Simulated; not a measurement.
# Timings for EuFe3: PBE and r²SCAN

The system is a crystal of composition EuFe3. A run at the r²SCAN level (4 atoms, 8×8×8 k mesh) took 46 s, on 2 threads of an Arm Neoverse V2. Every run below took under a minute.

Cell: 4 atoms, space group Pm-3m, edges of 3.963 Å, angles of 90°, 15.56 Å³ per atom. Single points with forces, stress and populations, run with an electronic-structure code. Settings: an 8×8×8 k mesh; spin-polarised. Hardware for each run: 2 threads of an Arm Neoverse V2.

| Method | Basis | Gap (eV) | Pressure (GPa) | Net moment (μB) | Wall time | Notes |
| --- | --- | --- | --- | --- | --- | --- |
| PBE | PAW, 420 eV | none | 0.0 | 0.38 | 14 s |  |
| r²SCAN | PAW, 500 eV | none | 2.6 | 0.73 | 46 s | also fields on a grid |

No cost ratio is given, since the runs differ in settings.

The r²SCAN run was launched with `dft run input.yaml --threads 2 --pin off --max-ram 2662MiB --backend cpu --events-out ev --progress --plain --runs-dir out`.

Times are wall-clock times, each measured once on a host shared with other jobs, which makes it rough. The program was a development build of December 2026, and later builds may differ in speed. With spin, its times can include a search for a lower state. Results belong to these settings; their convergence is not shown here.
